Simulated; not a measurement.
How long does CCSD(T) take for C2H7BCl3N?

C2H7BCl3N has 14 atoms, and is taken here as neutral and with spin multiplicity 1. A run at the CCSD(T)/def2-SVP level (145 basis functions) finished in 12 s, on one NVIDIA H100 GPU and 2 threads of an AMD EPYC 7R13 (Zen 3), building on an earlier run. Every run below took under a minute.

Neighbour distances include: B–Cl 1.84 to 1.85 Å, C–N 1.49 Å, B–N 1.66 Å, N–H 1.03 Å. Single points, run with an electronic-structure code. Settings: no search from other starts; started from an earlier run. Hardware for each run: one NVIDIA H100 GPU and 2 threads of an AMD EPYC 7R13 (Zen 3).

Method     Basis                      Energy (hartree)  Correlation energy (hartree)  HOMO–LUMO gap (eV)  Dipole (D)  Wall time  Notes
BLYP-D4    def2-TZVP (277 functions)  −1540.81113       –                             5.76                –           6.0 s
PBE-D4     def2-TZVP (277 functions)  −1540.10850       –                             5.93                –           9.5 s
r²SCAN-D4  def2-TZVP (277 functions)  −1540.69707       –                             6.84                6.42        6.0 s      also forces
PBE0-D4    def2-TZVP (277 functions)  −1540.24396       –                             8.17                –           8.5 s
ωB97M-V    def2-TZVP (277 functions)  −1540.73608       –                             11.91               –           8.5 s
PBE-QIDH   def2-TZVP (277 functions)  −1539.95592       –                             –                   –           6.0 s      19 frozen orbitals
MP2        def2-TZVP (277 functions)  −1538.91238       −1.23416                      –                   –           11 s       19 frozen orbitals
RPA@PBE    def2-TZVP (277 functions)  −1539.61779       −2.01446                      –                   –           13 s       19 frozen orbitals
CCSD(T)    def2-SVP (145 functions)   −1538.11328       −1.06866                      –                   –           12 s       19 frozen orbitals

No ratio to PBE-D4/def2-TZVP is drawn for the higher levels, because of different settings or a start from an earlier run.

The CCSD(T)/def2-SVP run was launched with:
    dft run in.yaml --threads 2 --pin off --events-out ev --progress --plain --max-ram 32768MiB --backend cuda --devices 0, --max-vram 18GiB

Each time is the wall time of a single run on a host shared with other jobs, which makes it rough. Other jobs may have used the GPU too. The program was a development build of December 2026, and later builds may differ in speed. Results belong to these settings; their convergence is not shown here.
